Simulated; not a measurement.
# C4H7FSe: results and run times by method

C4H7FSe (SMILES FCC1C[Se]C1) has 13 atoms, and is taken here as neutral and with spin multiplicity 1. A run at the r²SCAN-D4/def2-SVP level (137 basis functions) took 2.2 s, on 4 threads of an Arm Neoverse V1. Every run below took under ten seconds.

Neighbour distances: C–Se 1.98 to 1.99 Å, C–F 1.37 Å, C–C 1.52 to 1.53 Å, C–H 1.09 to 1.10 Å. Single points, run with an electronic-structure code. Each run used 4 threads of an Arm Neoverse V1.
- r²SCAN-D4 (def2-SVP, 137 functions; no search from other starts): 2.2 s; energy −2657.37470 hartree
- HF (STO-3G, 50 functions): 0.20 s; energy −2625.28676 hartree

No ratio is drawn from the two times, since the runs differ in settings.

The r²SCAN-D4/def2-SVP run was launched with `dft run input.yaml --threads 4 --pin off --max-ram 7830MiB --events-out events.jsonl --progress --plain --runs-dir runs`.

Times are wall-clock times, each measured once on a shared host, where other jobs can slow it. The program was a development build of December 2026, and later builds may differ in speed. Unless noted, its times include a search for a lower state from other starts. Results belong to these settings; their convergence is not shown here.
